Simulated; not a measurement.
# Timings for C2H3BrN2Si: LDA, CCSD(T) and more

C2H3BrN2Si (SMILES BrC=NC1=N[SiH2]1) has 9 atoms, and is taken here as neutral and with spin multiplicity 1. A run at the CCSD(T)/def2-TZVPP level (256 basis functions) needed 4.6 min, on 4 threads of an Arm Neoverse V2. Every run below took under five minutes.

Neighbour distances include: C–Br 1.90 Å, Si–N 1.78 Å, Si–C 1.78 Å, C–N 1.24 to 1.35 Å. Single points, run with an electronic-structure code. Each one ran with 4 threads of an Arm Neoverse V2.

| Method | Basis | Energy (hartree) | Correlation energy (hartree) | HOMO–LUMO gap (eV) | Dipole (D) | Wall time | Notes |
| --- | --- | --- | --- | --- | --- | --- | --- |
| LDA | def2-TZVPP (256 functions) | −3044.88564 | – | 3.10 | – | 1.4 s |  |
| BLYP-D4 | def2-TZVPP (256 functions) | −3051.17840 | – | 3.18 | – | 2.3 s |  |
| B97M-V | def2-TZVPP (256 functions) | −3050.63105 | – | 3.67 | – | 11 s |  |
| r²SCAN-D4 | def2-TZVPP (256 functions) | −3051.04040 | – | 3.53 | 2.04 | 5.5 s | also forces |
| HSE06-D4 | def2-TZVPP (256 functions) | −3050.53792 | – | 4.51 | – | 4.1 s |  |
| PBE0-D4 | def2-TZVPP (256 functions) | −3050.54953 | – | 5.28 | – | 3.8 s |  |
| r²SCAN0-D4 | def2-TZVPP (256 functions) | −3051.00068 | – | 5.51 | – | 6.5 s |  |
| B2PLYP | def2-TZVPP (256 functions) | −3050.52850 | – | – | – | 7.0 s | 18 frozen orbitals |
| MP2 | def2-QZVPP (477 functions) | −3049.26408 | −1.46734 | – | – | 25 s | 18 frozen orbitals |
| RPA@PBE | def2-TZVPP (256 functions) | −3049.36029 | −1.71245 | – | – | 7.5 s | 18 frozen orbitals |
| CCSD(T) | def2-TZVPP (256 functions) | −3048.90023 | −1.17007 | – | – | 4.6 min | 18 frozen orbitals |

On like hardware and at like settings, B2PLYP/def2-TZVPP took about 5.2 times as long as LDA/def2-TZVPP, RPA@PBE/def2-TZVPP about 5.6 times and CCSD(T)/def2-TZVPP about 210 times. No ratio to LDA/def2-TZVPP is drawn for r²SCAN-D4/def2-TZVPP or MP2/def2-QZVPP, since the runs differ in settings.

The CCSD(T)/def2-TZVPP run was launched with `dft run in.yaml --threads 4 --pin off --events-out ev --progress --plain --max-ram 10444MiB`.

Times are wall-clock times, each measured once on a host shared with other jobs, which makes it rough. The times of the program are those of a development build of December 2026. Unless noted, its times include a search for a lower state from other starts. Results belong to these settings; their convergence is not shown here.
